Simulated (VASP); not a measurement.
# How long does r²SCAN take for PbSn3O4?

The system is a crystal of composition PbSn3O4. A run at the r²SCAN level (8 atoms, 8×8×8 k mesh) finished in 53 min in VASP, with 1 MPI rank on an AMD EPYC (Zen 5).

Cell: 8 atoms, space group I4mm, edges of 6.279 Å, angles of 128.1°, 128.1° and 76.5°, 18.62 Å³ per atom. Single points with forces and stress, run with VASP 6.6.1. Settings: an 8×8×8 k mesh; no spin polarisation. Each run used 1 MPI rank on an AMD EPYC (Zen 5).
- PBE (plane waves to 600 eV with PAW (O, Pb_d, Sn_d); also fields on a grid): 11 min; gap 0.39 eV, pressure 1.6 GPa, largest force 0.080 eV/Å
- r²SCAN (plane waves to 660 eV with PAW (O, Pb_d, Sn_d)): 53 min; gap 0.57 eV, pressure −1.9 GPa, largest force 0.393 eV/Å

No ratio is drawn from the two times, since the runs differ in settings. The time of r²SCAN includes a first step with PBE, which took 13 min.

Each step of the r²SCAN run was launched with `mpirun -np 1 vasp_std > vasp.out`.

Times are wall-clock times, each measured once on a host shared with other jobs, which makes it rough. Gaps are read on the k mesh, which can miss the band edges. The results hold for the settings shown, and need not be converged.
